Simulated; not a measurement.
# C3H10BN2P: results and run times by method

C3H10BN2P (SMILES PB1NCCCN1) has 17 atoms, and is taken here as neutral and with spin multiplicity 1. A run at the CCSD(T)/def2-SVP level (152 basis functions) finished in 36 s, on 4 threads of an Arm Neoverse V1. Every run below took under a minute.

Neighbour distances include: B–P 1.95 Å, C–N 1.45 Å, C–C 1.53 Å, B–N 1.42 Å. Single points, run with an electronic-structure code. Each run used 4 threads of an Arm Neoverse V1.

| Method | Basis | Energy (hartree) | Correlation energy (hartree) | Wall time | Notes |
| --- | --- | --- | --- | --- | --- |
| MP2 | def2-TZVPP (368 functions) | −595.11604 | −1.18081 | 11 s | 11 frozen orbitals |
| CCSD(T) | def2-SVP (152 functions) | −594.60711 | −1.06678 | 36 s | 11 frozen orbitals |

No cost ratio is given, since the runs differ in settings.

Another geometry was used too. Neighbour distances include: B–P 1.93 Å, C–N 1.45 Å, C–C 1.53 Å, B–N 1.40 Å. Single point, run with an electronic-structure code. Settings: def2-SVP (152 functions); no search from other starts. r²SCAN-D4 took 2.5 s on 4 threads of an Arm Neoverse V1. Result: energy −595.65782 hartree.

The CCSD(T)/def2-SVP run was launched with `dft run input.yaml --threads 4 --pin off --max-ram 7830MiB --events-out events.jsonl --progress --plain --runs-dir runs`.

Each time is the wall time of a single run on a host shared with other jobs, which makes it rough. The times of the program are those of a development build of December 2026. Unless noted, its times include a search for a lower state from other starts. Results belong to these settings; their convergence is not shown here.
